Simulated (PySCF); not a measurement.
# The cost of calculations on CH7Cl3Ge2Si

CH7Cl3Ge2Si (SMILES ClC(Cl)(Cl)[SiH2][GeH2][GeH3]) has 14 atoms, and is taken here as neutral and with spin multiplicity 1. An NMR calculation at the B3LYP/pcSseg-1 level (230 basis functions) took 84 s in PySCF, on 1 thread of an Arm Neoverse N1. Every run below took under five minutes.

Neighbour distances include: Ge–Ge 2.42 Å, Ge–Si 2.38 Å, C–Cl 1.78 to 1.79 Å, Si–C 1.93 Å. NMR calculations, run with PySCF 2.14.0 (with in-house routines). Settings: pcSseg-1 (230 functions); density fitting. Hardware for each run: 1 thread of an Arm Neoverse N1.
- B3LYP: 84 s; mean C shielding 60.4 ppm, mean H shielding 27.41 ppm, HOMO–LUMO gap 6.55 eV
- PBE0 (continuum solvent, chloroform): 86 s; mean C shielding 71.1 ppm, mean H shielding 27.21 ppm, HOMO–LUMO gap 6.88 eV

No cost ratio is given, since the runs differ in settings.

Times are wall-clock times, each measured once on a host shared with other jobs, which makes it rough. Results belong to these settings; their convergence is not shown here.
